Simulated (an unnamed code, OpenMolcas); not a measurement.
# Timings for C2H5BN: PBE, CCSD(T) and more

C2H5BN has 9 atoms, and is taken here with a charge of −1 and with spin multiplicity 1. A run at the CCSD(T)/def2-SVPD level (120 basis functions) finished in OpenMolcas, on 1 thread of an Arm Neoverse V1.

Neighbour distances include: C–N 1.34 Å, B–N 1.36 Å, C–C 1.37 Å, C–H 1.10 to 1.12 Å. Single points, computed with the unnamed code. Settings: def2-SVP (81 functions). Hardware for each run: 1 thread of an Arm Neoverse V2.

| Method | Energy (hartree) | Correlation energy (hartree) | Wall time | Notes |
| --- | --- | --- | --- | --- |
| BLYP | −158.63395 | – | 1.4 s |  |
| PBE | −158.49275 | – | 1.4 s |  |
| r²SCAN | −158.60694 | – | 2.7 s |  |
| HF | −157.63225 | – | 0.32 s |  |
| CAM-B3LYP | −158.61432 | – | 1.6 s |  |
| PBE0-D4 | −158.51386 | – | 1.4 s |  |
| ωB97M-V | −158.62215 | – | 6.3 s |  |
| B2PLYP | −158.52387 | – | 2.2 s | 4 frozen orbitals |
| MP2 | −158.16883 | −0.53657 | 0.62 s | 4 frozen orbitals |
| RPA@PBE | −158.48050 | −0.88250 | 2.1 s | 4 frozen orbitals |
| CCSD(T) | −158.22868 | −0.59642 | 4.2 s | 4 frozen orbitals |

At the same numerical settings on the same kind of machine, ωB97M-V took about 4.7 times as long as PBE, B2PLYP about 1.6 times and RPA@PBE about 1.6 times. No ratio to PBE is drawn for MP2 or CCSD(T), since the runs differ in settings. MP2 gives 90 % of the correlation energy of CCSD(T).

Another geometry was used too. Neighbour distances include: C–N 1.28 Å, B–N 1.34 Å, C–C 1.39 Å, C–H 1.08 to 1.09 Å. Single points, computed with OpenMolcas 26.06. Settings: def2-SVPD (120 functions). Hardware for each run: 1 thread of an Arm Neoverse V1.

| Method | Energy (hartree) | Correlation energy (hartree) | HOMO–LUMO gap (eV) | Notes |
| --- | --- | --- | --- | --- |
| PBE | −158.50293 | – | 2.73 |  |
| r²SCAN | −158.61310 | – | 3.41 |  |
| HF | −157.63428 | – | 7.69 |  |
| B3LYP | −158.72880 | – | 3.83 |  |
| B2PLYP | −158.54091 | – | – | 4 frozen orbitals |
| MP2 | −158.20082 | −0.56654 | – | 4 frozen orbitals |
| CCSD(T) | −158.26036 | −0.62607 | – | 4 frozen orbitals; Cholesky decomposition |

The highest filled level lies above zero in at least one run, where the extra charge is then held only by the finite basis.

The CCSD(T)/def2-SVPD run was launched with `pymolcas calc.input > calc.log`.

Each time is the wall time of a single run on a shared host, where other jobs can slow it. The times of the unnamed code are those of a development build of December 2026. Unless noted, its times include a search for a lower state from other starts. Results belong to these settings; their convergence is not shown here.
